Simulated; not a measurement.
# How long does r²SCAN take for C3H4Al?

C3H4Al has 8 atoms, and is taken here with a charge of +1 and with spin multiplicity 1. A run at the r²SCAN-D4/def2-SVP level (80 basis functions) took 2.0 s, on 2 threads of an Intel Xeon at 2.5 GHz (Skylake/Cascade Lake). Every run below took under ten seconds.

Neighbour distances: Al–C 2.03 to 2.23 Å, C–C 1.25 to 1.45 Å, Al–H 1.51 Å, C–H 1.07 to 1.10 Å. Single points, computed with an electronic-structure code. Hardware for each run: 2 threads of an Intel Xeon at 2.5 GHz (Skylake/Cascade Lake).
- r²SCAN-D4 (def2-SVP, 80 functions; no search from other starts): 2.0 s; energy −358.53421 hartree
- HF (STO-3G, 28 functions): 0.33 s; energy −353.28644 hartree

No cost ratio is given, since the runs differ in settings.

The r²SCAN-D4/def2-SVP run was launched with `dft run input.yaml --threads 2 --pin off --max-ram 4350MiB --events-out events.jsonl --progress --plain --runs-dir runs`.

Each time is the wall time of a single run on a shared host, where other jobs can slow it. The times of the program are those of a development build of December 2026. Unless noted, its times include a search for a lower state from other starts. The results hold for the settings shown, and need not be converged.
